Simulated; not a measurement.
# What PBE and HSE06 cost for CuAl15HO24

The system is a supercell of composition CuAl15HO24 with a charge of +1 per cell. A run at the HSE06 level (41 atoms, 1×1×1 shifted k mesh) needed 11 s, on one NVIDIA H100 GPU and 2 threads of an AMD EPYC 7R13 (Zen 3), building on an earlier run. Every run below took under a minute.

Cell: 41 atoms, edges of 5.181, 10.361 and 10.361 Å, angles of 55.3°, 8.54 Å³ per atom. Single points with forces, run with an electronic-structure code. Settings: a 1×1×1 shifted k mesh; no spin polarisation. Each one ran with one NVIDIA H100 GPU and 2 threads of an AMD EPYC 7R13 (Zen 3).

| Method | Basis | Gap (eV) | Largest force (eV/Å) | Wall time | Notes |
| --- | --- | --- | --- | --- | --- |
| PBE | PAW (an earlier set), 550 eV | 0.13 | 0.017 | 5.0 s |  |
| r²SCAN | PAW (an earlier set), 500 eV | 0.14 | 0.458 | 4.5 s |  |
| HSE06 | PAW (an earlier set), 420 eV | 1.89 | 0.535 | 11 s | started from an earlier run; also populations and analysis of states |

No ratio to PBE is drawn for r²SCAN or HSE06, since the runs differ in settings.

Each time is the wall time of a single run on a shared host, where other jobs can slow it. Other jobs may have used the GPU too. The program was a development build of December 2026, and later builds may differ in speed. Gaps lie between the cell's highest filled and lowest empty level on the k mesh. The 1×1×1 mesh is coarse, and a denser one would cost more. Results belong to these settings; their convergence is not shown here.
